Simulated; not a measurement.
# What HF and r²SCAN cost for CH3OTe

CH3OTe has 6 atoms, and is taken here with a charge of −1 and with spin multiplicity 1. A run at the r²SCAN-D4/def2-SVPD level (102 basis functions) took 5.1 s, on 1 thread of an Intel Xeon at 2.5 GHz (Skylake/Cascade Lake). Every run below took under ten seconds.

Neighbour distances: Te–O 2.49 Å, C–O 1.27 Å, Te–H 1.75 Å, C–H 1.10 Å. Single points, computed with an electronic-structure code. Each run used 1 thread of an Intel Xeon at 2.5 GHz (Skylake/Cascade Lake).
- r²SCAN-D4 (def2-SVPD, 102 functions; no search from other starts; core potential): 5.1 s; energy −383.09421 hartree
- HF (STO-3G, 40 functions): 1.2 s; energy −6659.89657 hartree

No cost ratio is given, since the runs differ in settings.

The r²SCAN-D4/def2-SVPD run was launched with `dft run input.yaml --threads 1 --pin off --max-ram 2610MiB --events-out events.jsonl --progress --plain --runs-dir runs`.

Times are wall-clock times, each measured once on a shared host, where other jobs can slow it. The program was a development build of December 2026, and later builds may differ in speed. Unless noted, its times include a search for a lower state from other starts. Results belong to these settings; their convergence is not shown here.
